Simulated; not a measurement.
# Timings for GeSi2HF: HF and r²SCAN

GeSi2HF has 5 atoms, and is taken here as neutral and with spin multiplicity 1. A run at the r²SCAN-D4/def2-SVP level (87 basis functions) needed 1.2 s, on 2 threads of an Intel Xeon Platinum 8375C (Ice Lake).

Neighbour distances: Ge–Si 2.40 Å, Si–Si 2.26 Å, Si–F 1.68 Å, Ge–H 1.65 Å. Single points, run with an electronic-structure code. Each one ran with 2 threads of an Intel Xeon Platinum 8375C (Ice Lake).
- r²SCAN-D4 (def2-SVP, 87 functions; no search from other starts): 1.2 s; energy −2755.73674 hartree, HOMO–LUMO gap 0.96 eV
- HF (STO-3G, 42 functions): 0.40 s; energy −2721.38104 hartree

No cost ratio is given, since the runs differ in settings.

The r²SCAN-D4/def2-SVP run was launched with `dft run input.yaml --threads 2 --pin off --max-ram 4350MiB --events-out events.jsonl --progress --plain --runs-dir runs`.

Each time is the wall time of a single run on a host shared with other jobs, which makes it rough. The times of the program are those of a development build of December 2026. Unless noted, its times include a search for a lower state from other starts. The results hold for the settings shown, and need not be converged.
